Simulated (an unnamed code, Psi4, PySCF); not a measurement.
# NO at 22 levels of theory: results, times and hardware

NO (SMILES N#[O+]) has 2 atoms, and is taken here with a charge of +1 and with spin multiplicity 1. A run at the CCSD(T)/aug-cc-pVTZ level (92 basis functions) took 3.3 s in the unnamed code, on 1 thread of an Arm Neoverse V2. Every run below took under a minute.

Neighbour distances: N–O 1.06 Å. Single points, computed with the unnamed code.

| Method | Basis | Energy (hartree) | Correlation energy (hartree) | HOMO–LUMO gap (eV) | Wall time | Hardware | Notes |
| --- | --- | --- | --- | --- | --- | --- | --- |
| PBE | aug-cc-pVTZ (92 functions) | −129.46290 | – | 8.58 | 1.5 s | 1 thread, Arm Neoverse V2 |  |
| revPBE | aug-cc-pVTZ (92 functions) | −129.56659 | – | 8.64 | 1.6 s | 1 thread, Arm Neoverse V2 |  |
| r²SCAN | aug-cc-pVTZ (92 functions) | −129.52655 | – | 9.41 | 2.6 s | 1 thread, Arm Neoverse V2 |  |
| HF | aug-cc-pVTZ (92 functions) | −128.96625 | – | 23.39 | 0.92 s | 1 thread, Arm Neoverse V2 |  |
| B3LYP | aug-cc-pVTZ (92 functions) | −129.58720 | – | 11.56 | 1.9 s | 1 thread, Arm Neoverse V2 |  |
| HSE06 | aug-cc-pVTZ (92 functions) | −129.44539 | – | 11.46 | 1.8 s | 1 thread, Arm Neoverse V2 |  |
| ωB97M-V | aug-cc-pVTZ (92 functions) | −129.56936 | – | 17.63 | 8.1 s | 1 thread, Arm Neoverse V2 |  |
| B2PLYP | aug-cc-pVTZ (92 functions) | −129.51982 | – | – | 2.4 s | 1 thread, Arm Neoverse V2 | 2 frozen orbitals |
| MP2 | aug-cc-pVTZ (92 functions) | −129.37639 | −0.41015 | – | 1.1 s | 1 thread, Arm Neoverse V2 | 2 frozen orbitals |
| RPA@PBE | aug-cc-pVTZ (92 functions) | −129.55275 | −0.60668 | – | 2.5 s | 1 thread, Arm Neoverse V2 | 2 frozen orbitals |
| FIC-NEVPT4(SD)(8,5) | def2-SVP (28 functions) | −129.14020 | – | – | 0.32 s | 1 thread, AMD EPYC 9R45 (Zen 5) |  |
| CCSD(T) | aug-cc-pVTZ (92 functions) | −129.38914 | −0.42289 | – | 3.3 s | 1 thread, Arm Neoverse V2 | 2 frozen orbitals |
| CCSDT | STO-3G (10 functions) | −127.35524 | −0.16905 | – | 0.14 s | 1 thread, Arm Neoverse V2 | 2 frozen orbitals; also forces |
| CCSDT(Q) | STO-3G (10 functions) | −127.35644 | −0.17024 | – | 0.88 s | 1 thread, Arm Neoverse V2 | 2 frozen orbitals; also forces |
| CCSDTQ | STO-3G (10 functions) | −127.35637 | −0.17017 | – | 1.0 s | 1 thread, Arm Neoverse V2 | 2 frozen orbitals; also forces |
| full CI | STO-3G (10 functions) | −127.35659 | – | – | 0.14 s | 1 thread, Arm Neoverse V2 | 2 frozen orbitals; also forces |

With matching settings and hardware, B2PLYP/aug-cc-pVTZ took about 1.5 times as long as PBE/aug-cc-pVTZ, MP2/aug-cc-pVTZ about 0.70 times and RPA@PBE/aug-cc-pVTZ about 1.6 times. A ratio under one can come from fewer iterations or a quieter host. No ratio to PBE/aug-cc-pVTZ is drawn for some of the others, since the runs differ in hardware or settings. MP2/aug-cc-pVTZ gives 97 % of the correlation energy of CCSD(T)/aug-cc-pVTZ.

Neighbour distances at the start: N–O 1.05 Å. Geometry optimisations, run with the unnamed code.

| Method | Basis | Energy (hartree) | Correlation energy (hartree) | Wall time | Hardware | Notes |
| --- | --- | --- | --- | --- | --- | --- |
| PBE-D4 | def2-TZVPP (62 functions) | −129.46842 | – | 4.8 s | 1 thread, Arm Neoverse N1 |  |
| r²SCAN-D4 | def2-TZVPP (62 functions) | −129.53116 | – | 7.5 s | 1 thread, Arm Neoverse N1 |  |
| B3LYP-D4 | def2-TZVPP (62 functions) | −129.59261 | – | 3.5 s | 1 thread, Arm Neoverse N1 |  |
| B2PLYP | def2-TZVPP (62 functions) | −129.52288 | – | 12 s | 1 thread, Arm Neoverse N1 | 2 frozen orbitals |
| MP2 | def2-TZVPP (62 functions) | −129.37517 | −0.40951 | 4.5 s | 1 thread, Arm Neoverse N1 | 2 frozen orbitals |
| CCSD(T) | cc-pV(T+d)Z | −129.38378 | −0.42029 | 22 s | 2 threads, Arm Neoverse N1 | 2 frozen orbitals |

No ratio to PBE-D4/def2-TZVPP is drawn for the higher levels, because of different hardware or settings or possibly different numbers of steps.

Neighbour distances: N–O 1.06 Å. Single points, computed with Psi4 1.11. Settings: aug-cc-pVTZ (92 functions).

| Method | Energy (hartree) | Correlation energy (hartree) | HOMO–LUMO gap (eV) | Hardware | Notes |
| --- | --- | --- | --- | --- | --- |
| PBE | −129.46290 | – | 8.58 | 1 thread, Intel Xeon 6975P-C (Granite Rapids) | also forces |
| r²SCAN | −129.52654 | – | 9.41 | 1 thread, Intel Xeon 6975P-C (Granite Rapids) |  |
| HF | −128.96625 | – | 23.39 | 1 thread, AMD EPYC 9B14 (Zen 4) |  |
| ωB97M-V | −129.56936 | – | 17.63 | 1 thread, Intel Xeon Platinum 8259CL (Cascade Lake) |  |
| B2PLYP | −129.51983 | – | – | 1 thread, Intel Xeon Platinum 8259CL (Cascade Lake) | 2 frozen orbitals; density fitting for correlation |
| MP2 | −129.37639 | −0.41015 | – | 1 thread, AMD EPYC 9B14 (Zen 4) | 2 frozen orbitals |
| MP3 | −129.35920 | −0.39295 | – | 1 thread, Intel Xeon Platinum 8259CL (Cascade Lake) | 2 frozen orbitals |
| CCSD(T) | −129.38914 | −0.42289 | – | 1 thread, AMD EPYC 9B14 (Zen 4) | 2 frozen orbitals |

MP2 gives 97 % of the correlation energy of CCSD(T).

The geometry is the same as just above. Single points, computed with PySCF 2.14.0.

| Method | Basis | Energy (hartree) | Correlation energy (hartree) | HOMO–LUMO gap (eV) | Hardware | Notes |
| --- | --- | --- | --- | --- | --- | --- |
| PBE | aug-cc-pVTZ (92 functions) | −129.46290 | – | 8.58 | 1 thread, Arm Neoverse V2 |  |
| r²SCAN | aug-cc-pVTZ (92 functions) | −129.52654 | – | 9.41 | 1 thread, Arm Neoverse V2 |  |
| PBE0 | aug-cc-pVTZ (92 functions) | −129.45090 | – | 12.28 | 1 thread, Arm Neoverse V2 |  |
| B2PLYP | aug-cc-pVTZ (92 functions) | −129.51982 | – | – | 1 thread, Arm Neoverse V2 | 2 frozen orbitals |
| MP2 | pcseg-1 (28 functions) | −129.21035 | −0.33779 | – | 1 thread, Intel Xeon at 2.7 GHz | 2 frozen orbitals; also forces |
| CISD | STO-6G (10 functions) | −128.56464 | −0.15692 | – | 1 thread, Arm Neoverse V1 | 2 frozen orbitals |
| CCSD(T) | aug-cc-pVTZ (92 functions) | −129.38914 | −0.42290 | – | 1 thread, Arm Neoverse V2 | 2 frozen orbitals |
| CCSDT(Q) | STO-6G (10 functions) | −128.57971 | −0.17199 | – | 1 thread, Arm Neoverse V1 | 2 frozen orbitals |

The CCSD(T)/aug-cc-pVTZ (unnamed code) run was launched with `dft run job.yaml --threads 1 --pin off --max-ram 3480MiB --events-out events.jsonl --progress --plain --runs-dir runs`.

Each time is the wall time of a single run on a host shared with other jobs, which makes it rough. The times of the unnamed code are those of a development build of December 2026. Unless noted, its times include a search for a lower state from other starts. Results belong to these settings; their convergence is not shown here.
